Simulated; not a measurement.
# The cost of calculations on Ca32HO31

The system is a supercell of composition Ca32HO31. A relaxation of the atoms at the HSE06 level (64 atoms, 1×1×1 shifted k mesh) finished in 61 s, on one NVIDIA GB300 GPU and 8 threads of an Arm Neoverse V2. Every run below took under five minutes.

Starting cell: 64 atoms, edges of 9.535 Å, angles of 90°, 13.55 Å³ per atom. Relaxation of the atoms, run with an electronic-structure code. Further output: populations and analysis of states. Settings: plane waves to 420 eV with PAW; a 1×1×1 shifted k mesh; spin-polarised; symmetry off. HSE06 took 61 s on one NVIDIA GB300 GPU and 8 threads of an Arm Neoverse V2. Result: gap 0.46 eV, net moment 1.00 μB.

At one k point in this cell, the results of HSE06 may be off.

Starting cell: 64 atoms, edges of 9.535 Å, angles of 90°, 13.55 Å³ per atom. Its atoms' positions may differ from those above. Relaxation of the atoms, run with an electronic-structure code. Further output: populations. Settings: plane waves to 420 eV with PAW; a 1×1×1 shifted k mesh; spin-polarised; symmetry off. PBEsol took 7.0 s on one NVIDIA GB300 GPU and 8 threads of an Arm Neoverse V2. Result: gap 0.12 eV, net moment 1.00 μB.

The HSE06 run was launched with `dft run in.yaml --threads 8 --pin off --max-ram 118750MiB --runs-dir r --events-out ev --progress --plain --backend cuda --devices 0,`.

Times are wall-clock times, each measured once on a shared host, where other jobs can slow it. Other jobs may have used the GPU too. The program was a development build of December 2026, and later builds may differ in speed. With spin, its times can include a search for a lower state. Gaps lie between the cell's highest filled and lowest empty level on the k mesh. The results hold for the settings shown, and need not be converged.
